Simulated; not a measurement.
# CH3ClF2OSW at 11 levels of theory: results, times and hardware

CH3ClF2OSW (SMILES C[O][W]([F])([F])(=[S])[Cl]) has 10 atoms, and is taken here as neutral and with spin multiplicity 1. A run at the CCSD(T)/def2-SVP level (139 basis functions) needed 41 s, on 4 threads of an Intel Xeon Platinum 8259CL (Cascade Lake). Every run below took under a minute.

Neighbour distances include: W–Cl 2.31 Å, W–S 2.10 Å, W–F 1.86 Å, W–O 1.83 Å. Single points, computed with an electronic-structure code. Settings: core potential. Each run used 4 threads of an Intel Xeon Platinum 8259CL (Cascade Lake).

| Method | Basis | Energy (hartree) | Correlation energy (hartree) | HOMO–LUMO gap (eV) | Dipole (D) | Wall time | Notes |
| --- | --- | --- | --- | --- | --- | --- | --- |
| LDA | def2-TZVPP (306 functions) | −1235.62887 | – | 3.19 | – | 3.6 s |  |
| revPBE-D4 | def2-TZVPP (306 functions) | −1240.57570 | – | 3.27 | – | 4.3 s |  |
| B97M-V | def2-TZVPP (306 functions) | −1240.42191 | – | 3.67 | – | 20 s |  |
| r²SCAN-D4 | def2-TZVPP (306 functions) | −1240.58645 | – | 3.59 | 3.76 | 9.5 s | also forces |
| HSE06-D4 | def2-TZVPP (306 functions) | −1240.08312 | – | 4.50 | – | 12 s |  |
| PBE0-D4 | def2-TZVPP (306 functions) | −1240.11232 | – | 5.27 | – | 8.0 s |  |
| r²SCAN0-D4 | def2-TZVPP (306 functions) | −1240.45070 | – | 5.52 | – | 15 s |  |
| B2PLYP | def2-TZVPP (306 functions) | −1240.17146 | – | – | – | 21 s | 14 frozen orbitals |
| MP2 | def2-TZVPP (306 functions) | −1238.92876 | −1.79524 | – | – | 14 s | 14 frozen orbitals |
| RPA@PBE | def2-TZVPP (306 functions) | −1239.68041 | −2.67253 | – | – | 16 s | 14 frozen orbitals |
| CCSD(T) | def2-SVP (139 functions) | −1237.80474 | −1.39354 | – | – | 41 s | 14 frozen orbitals |

On like hardware and at like settings, B2PLYP/def2-TZVPP took about 5.8 times as long as LDA/def2-TZVPP, MP2/def2-TZVPP about 3.9 times and RPA@PBE/def2-TZVPP about 4.4 times. No ratio to LDA/def2-TZVPP is drawn for r²SCAN-D4/def2-TZVPP or CCSD(T)/def2-SVP, since the runs differ in settings.

The CCSD(T)/def2-SVP run was launched with `dft run in.yaml --threads 4 --pin off --events-out ev --progress --plain --max-ram 11315MiB`.

Times are wall-clock times, each measured once on a shared host, where other jobs can slow it. The program was a development build of December 2026, and later builds may differ in speed. Unless noted, its times include a search for a lower state from other starts. The results hold for the settings shown, and need not be converged.
